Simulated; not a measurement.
# Li32CF31: results and run times by method

The system is a supercell of composition Li32CF31. A run at the HSE06 level (64 atoms, 1×1×1 shifted k mesh) took 27 s, on one NVIDIA GB200 GPU and 8 threads of an Arm Neoverse V2. Every run below took under a minute.

Cell: 64 atoms, edges of 8.015 Å, angles of 90°, 8.05 Å³ per atom. Single point with forces, populations and analysis of states, run with an electronic-structure code. Settings: plane waves to 420 eV with PAW; a 1×1×1 shifted k mesh; spin-polarised; symmetry off; total moment held. HSE06 took 27 s on one NVIDIA GB200 GPU and 8 threads of an Arm Neoverse V2. Result: gap 3.48 eV, largest force 0.052 eV/Å, net moment 1.00 μB.

Starting cell: 64 atoms, edges of 8.015 Å, angles of 90°, 8.05 Å³ per atom. Its atoms' positions may differ from those above. Relaxation of the atoms, run with an electronic-structure code. Further output: populations. Settings: plane waves to 420 eV with PAW; a 1×1×1 shifted k mesh; spin-polarised; symmetry off. PBEsol took 25 s on 7 threads of an Arm Neoverse V2. Result: gap 2.76 eV, net moment 3.00 μB.

The HSE06 run was launched with `dft run in.yaml --threads 8 --pin off --max-ram 118750MiB --runs-dir r --events-out ev --progress --plain --backend cuda --devices 0, --max-vram 170GiB`.

Times are wall-clock times, each measured once on a shared host, where other jobs can slow it. Other jobs may have used the GPU too. The times of the program are those of a development build of December 2026. With spin, its times can include a search for a lower state. Gaps lie between the cell's highest filled and lowest empty level on the k mesh. The 1×1×1 mesh is coarse, and a denser one would cost more. Results belong to these settings; their convergence is not shown here.
